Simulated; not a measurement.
# What HF and r²SCAN cost for C5H3BrO2S

C5H3BrO2S (SMILES O=c1c(S)cocc1Br) has 12 atoms, and is taken here as neutral and with spin multiplicity 1. A run at the r²SCAN-D4/def2-SVP level (163 basis functions) needed 3.3 s, on 4 threads of an Arm Neoverse V1. Every run below took under ten seconds.

Neighbour distances include: C–Br 1.89 Å, C–S 1.74 Å, C–O 1.22 to 1.34 Å, C–C 1.35 to 1.47 Å. Single points, run with an electronic-structure code. Each one ran with 4 threads of an Arm Neoverse V1.

| Method | Basis | Energy (hartree) | Wall time | Notes |
| --- | --- | --- | --- | --- |
| r²SCAN-D4 | def2-SVP (163 functions) | −3314.20412 | 3.3 s | no search from other starts |
| HF | STO-3G (65 functions) | −3274.23678 | 0.42 s |  |

No ratio is drawn from the two times, since the runs differ in settings.

The r²SCAN-D4/def2-SVP run was launched with `dft run input.yaml --threads 4 --pin off --max-ram 7830MiB --events-out events.jsonl --progress --plain --runs-dir runs`.

Each time is the wall time of a single run on a shared host, where other jobs can slow it. The times of the program are those of a development build of December 2026. Unless noted, its times include a search for a lower state from other starts. Results belong to these settings; their convergence is not shown here.
